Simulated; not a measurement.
Ga2P2H: results and run times by method

Ga2P2H has 5 atoms, and is taken here with a charge of −1 and with spin multiplicity 1. A run at the CCSD(T)/def2-SVPD level (132 basis functions) needed 12 s, on 2 threads of an Intel Xeon 6975P-C (Granite Rapids). Every run below took under a minute.

Neighbour distances: Ga–P 2.44 to 2.63 Å, P–P 2.33 Å, P–H 1.45 Å. Single points, run with an electronic-structure code. Each run used 2 threads of an Intel Xeon 6975P-C (Granite Rapids).

Method   Basis                        Energy (hartree)  Correlation energy (hartree)  HOMO–LUMO gap (eV)  Wall time  Notes
PBE0     def2-TZVPD (203 functions)   −4532.38296       –                             3.65                5.4 s      also forces
MP2      def2-TZVPPD (221 functions)  −4529.38949       −0.74621                      –                   5.4 s      28 frozen orbitals
CCSD(T)  def2-SVPD (132 functions)    −4528.63067       −0.71365                      –                   12 s       28 frozen orbitals

No ratio to PBE0/def2-TZVPD is drawn for MP2/def2-TZVPPD or CCSD(T)/def2-SVPD, since the runs differ in settings.

Another geometry was used too. Neighbour distances: Ga–P 2.38 to 2.55 Å, P–P 2.19 Å, P–H 1.40 Å. Single point, run with an electronic-structure code. Settings: def2-SVPD (132 functions); no search from other starts. r²SCAN-D4 took 1.5 s on 2 threads of an Intel Xeon 6975P-C (Granite Rapids). Result: energy −4532.35975 hartree, HOMO–LUMO gap 2.29 eV.

The CCSD(T)/def2-SVPD run was launched with:
    dft run input.yaml --threads 2 --pin off --max-ram 4350MiB --events-out events.jsonl --progress --plain --runs-dir runs

Times are wall-clock times, each measured once on a host shared with other jobs, which makes it rough. The program was a development build of December 2026, and later builds may differ in speed. Unless noted, its times include a search for a lower state from other starts. Results belong to these settings; their convergence is not shown here.
